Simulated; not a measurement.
How long does G₀W₀@PBE take for LiSbTe2?

The system is a crystal of composition LiSbTe2. A run at the G₀W₀@PBE level (4 atoms, 4×4×4 k mesh) took 13 min, on 2 threads of an Arm Neoverse V1.

Cell: 4 atoms, space group R-3m, edges of 7.491 Å, angles of 33.6°, 28.63 Å³ per atom. Single points, run with an electronic-structure code. Settings: no spin polarisation.

Method    Basis        k mesh  Gap (eV)  Pressure (GPa)  Largest force (eV/Å)  Wall time  Hardware                    Notes
PBE       PAW, 420 eV  6×6×6   0.77      –               –                     11 s       4 threads, Arm Neoverse N1  also bands on a path and Wannier functions
r²SCAN    PAW, 500 eV  6×6×6   1.02      –               –                     24 s       4 threads, Arm Neoverse N1  also bands on a path and Wannier functions
HSE06     PAW, 420 eV  4×4×4   1.20      −1.1            0.090                 2.5 min    4 threads, Arm Neoverse N1  also forces, stress and bands on a path
G₀W₀@PBE  PAW, 420 eV  4×4×4   1.15      –               –                     13 min     2 threads, Arm Neoverse V1  430 empty bands; screening to 140 eV; contour deformation

No ratio to PBE is drawn for r²SCAN, HSE06 or G₀W₀@PBE, since the runs differ in hardware or settings. The 1.15 eV of G₀W₀@PBE is a quasiparticle gap; its starting point has 0.82 eV.

The G₀W₀@PBE run was launched with:
    dft run input.yaml --threads 2 --pin off --max-ram 3686MiB --backend cpu --events-out ev --progress --plain --runs-dir out

Each time is the wall time of a single run on a host shared with other jobs, which makes it rough. The times of the program are those of a development build of December 2026. Gaps are read on the k mesh, which can miss the band edges. Results belong to these settings; their convergence is not shown here.
